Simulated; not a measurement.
HgSe2: results and run times by method

HgSe2 has 3 atoms, and is taken here as neutral and with spin multiplicity 1. A run at the PBE0-D4/def2-TZVPD level (160 basis functions) needed 7.0 s, on 4 threads of an Arm Neoverse V1, building on an earlier run. Every run below took under a minute.

Neighbour distances: Se–Se 2.28 Å. No bond of normal length joins Hg and Se2, which come within 3.32 Å. Single points, computed with an electronic-structure code. Settings: def2-TZVPD (160 functions); no search from other starts; core potential; started from an earlier run. Each run used 4 threads of an Arm Neoverse V1.

Method     Energy (hartree)  HOMO–LUMO gap (eV)  Wall time
PBE-D4     −4955.92668       –                   8.0 s
r²SCAN-D4  −4956.63715       –                   18 s
PBE0-D4    −4956.02378       1.26                7.0 s

No ratio to PBE-D4 is drawn for r²SCAN-D4 or PBE0-D4, because of a start from an earlier run.

The PBE0-D4 run was launched with:
    dft run in.yaml --threads 4 --pin off --events-out ev --progress --plain --max-ram 3916MiB

Times are wall-clock times, each measured once on a shared host, where other jobs can slow it. The times of the program are those of a development build of December 2026. The results hold for the settings shown, and need not be converged.
